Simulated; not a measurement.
# How long does r²SCAN take for C4H9FOS2?

C4H9FOS2 (SMILES CCSC(F)S(C)=O) has 17 atoms, and is taken here as neutral and with spin multiplicity 1. A run at the r²SCAN-D4/def2-SVP level (165 basis functions) took 2.1 s, on 4 threads of an Arm Neoverse V2. Every run below took under ten seconds.

Neighbour distances include: S–O 1.45 Å, C–S 1.81 to 1.91 Å, C–F 1.36 Å, C–C 1.52 Å. Single points, run with an electronic-structure code. Hardware for each run: 4 threads of an Arm Neoverse V2.
- r²SCAN-D4 (def2-SVP, 165 functions; no search from other starts): 2.1 s; energy −1128.49797 hartree
- HF (STO-3G, 57 functions): 0.22 s; energy −1112.92174 hartree

No ratio is drawn from the two times, since the runs differ in settings.

The r²SCAN-D4/def2-SVP run was launched with `dft run input.yaml --threads 4 --pin off --max-ram 7830MiB --events-out events.jsonl --progress --plain --runs-dir runs`.

Each time is the wall time of a single run on a shared host, where other jobs can slow it. The program was a development build of December 2026, and later builds may differ in speed. Unless noted, its times include a search for a lower state from other starts. The results hold for the settings shown, and need not be converged.
